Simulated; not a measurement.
# Timings for Li2PdAl: PBE and r²SCAN

The system is a crystal of composition Li2PdAl. A relaxation of cell and atoms at the r²SCAN level (4 atoms, 14×14×14 k mesh) took 66 s, on 1 thread of an Arm Neoverse V2. Every run below took under five minutes.

Starting cell: 4 atoms, space group F-43m, edges of 4.279 Å, angles of 60°, 13.85 Å³ per atom. Relaxations of cell and atoms, run with an electronic-structure code. Settings: a 14×14×14 k mesh; no spin polarisation. Hardware for each run: 1 thread of an Arm Neoverse V2.

| Method | Basis | Relaxed volume (Å³/atom) | Gap (eV) | Wall time |
| --- | --- | --- | --- | --- |
| PBE | PAW, 420 eV | 14.21 | none | 24 s |
| r²SCAN | PAW, 500 eV | 13.96 | none | 66 s |

No ratio is drawn from the two times, since the runs differ in settings.

The r²SCAN run was launched with `dft run input.yaml --threads 1 --pin off --max-ram 2560MiB --backend cpu --events-out ev --progress --plain --runs-dir out`.

Each time is the wall time of a single run on a host shared with other jobs, which makes it rough. The times of the program are those of a development build of December 2026. Results belong to these settings; their convergence is not shown here.
